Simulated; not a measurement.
# How long does r²SCAN take for TiTe?

The system is a crystal of composition TiTe. A run at the r²SCAN level (4 atoms, 14×14×14 k mesh) took 2.7 min, on 1 thread of an Arm Neoverse V1.

Starting cell: 4 atoms, space group I4_1md, edges of 6.865 Å, angles of 149°, 149° and 44.4°, 21.36 Å³ per atom. Relaxation of cell and atoms, run with an electronic-structure code. Further output: fields on a grid. Settings: plane waves to 420 eV with PAW; a 14×14×14 k mesh; no spin polarisation. PBE took 6.4 min on 1 thread of an Arm Neoverse V1. Result: relaxed volume 21.33 Å³/atom, no gap.

Another cell: 4 atoms, space group I4_1md, edges of 6.859 Å, angles of 149°, 149° and 44.4°, 21.33 Å³ per atom. Single point with forces and stress, computed with an electronic-structure code. Settings: plane waves to 500 eV with PAW; a 14×14×14 k mesh; no spin polarisation. r²SCAN took 2.7 min on 1 thread of an Arm Neoverse V1. Result: no gap, pressure −0.6 GPa.

The r²SCAN run was launched with `dft run input.yaml --threads 1 --pin off --max-ram 2560MiB --backend cpu --events-out ev --progress --plain --runs-dir out`.

Each time is the wall time of a single run on a host shared with other jobs, which makes it rough. The program was a development build of December 2026, and later builds may differ in speed. The results hold for the settings shown, and need not be converged.
